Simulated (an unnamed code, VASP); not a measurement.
# The cost of calculations on MnRh

The system is a periodic cell of composition MnRh. A run at the r²SCAN level (2 atoms, 12×12×10 k mesh) took 2.8 min in VASP, with 1 MPI rank on an AMD EPYC 9R45 (Zen 5).

Starting cell: 2 atoms, edges of 2.999, 2.999 and 2.964 Å, angles of 90°, 13.33 Å³ per atom. Relaxation of cell and atoms, run with the unnamed code. Further output: populations. Settings: plane waves to 420 eV with PAW; a 14×14×14 k mesh; spin-polarised; PBEsol. Result: relaxed volume 13.33 Å³/atom, no gap, net moment 4.05 μB.

Another cell: 2 atoms, space group P4/mmm, edges of 2.729, 2.729 and 3.529 Å, angles of 90°, 13.14 Å³ per atom. Single point with forces and stress, run with VASP 6.6.1. Settings: plane waves to 520 eV with PAW (Mn_pv, Rh_pv); a 12×12×10 k mesh; no spin polarisation. r²SCAN took 2.8 min with 1 MPI rank on an AMD EPYC 9R45 (Zen 5). Result: no gap, pressure −17.6 GPa.

The time of r²SCAN includes a first step with PBE, which took 30 s.

Each step of the r²SCAN run was launched with `mpirun -np 1 vasp_std > vasp.out`.

Each time is the wall time of a single run on a host shared with other jobs, which makes it rough. Results belong to these settings; their convergence is not shown here.
